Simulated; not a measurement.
# What PBEsol and r²SCAN cost for Sr2NCl

The system is a crystal of composition Sr2NCl. A relaxation of cell and atoms at the r²SCAN+rVV10 level (4 atoms, 6×6×4 k mesh) needed 2.6 min, on 2 threads of an Intel Xeon at 2.5 GHz (Skylake/Cascade Lake). Every run below took under five minutes.

Starting cell: 4 atoms, space group P3m1, edges of 4.212, 4.212 and 7.610 Å, angles of 90°, 90° and 120°, 29.23 Å³ per atom. Relaxation of cell and atoms, run with an electronic-structure code. Settings: plane waves to 500 eV with PAW; a 6×6×4 k mesh; no spin polarisation. r²SCAN+rVV10 took 2.6 min on 2 threads of an Intel Xeon at 2.5 GHz (Skylake/Cascade Lake). Result: relaxed volume 29.64 Å³/atom, gap 0.24 eV.

Starting cell: 4 atoms, space group P3m1, edges of 4.026, 4.026 and 6.581 Å, angles of 90°, 90° and 120°, 23.10 Å³ per atom. Relaxation of cell and atoms, computed with an electronic-structure code. Settings: plane waves to 420 eV with PAW; a 6×6×4 k mesh; no spin polarisation. PBEsol took 95 s on 2 threads of an Intel Xeon at 2.5 GHz (Skylake/Cascade Lake). Result: relaxed volume 29.23 Å³/atom, gap 0.04 eV.

The r²SCAN+rVV10 run was launched with `dft run input.yaml --threads 2 --pin off --max-ram 2211MiB --backend cpu --events-out ev --progress --plain --runs-dir out`.

Each time is the wall time of a single run on a shared host, where other jobs can slow it. The times of the program are those of a development build of December 2026. Gaps are read on the k mesh, which can miss the band edges. Results belong to these settings; their convergence is not shown here.
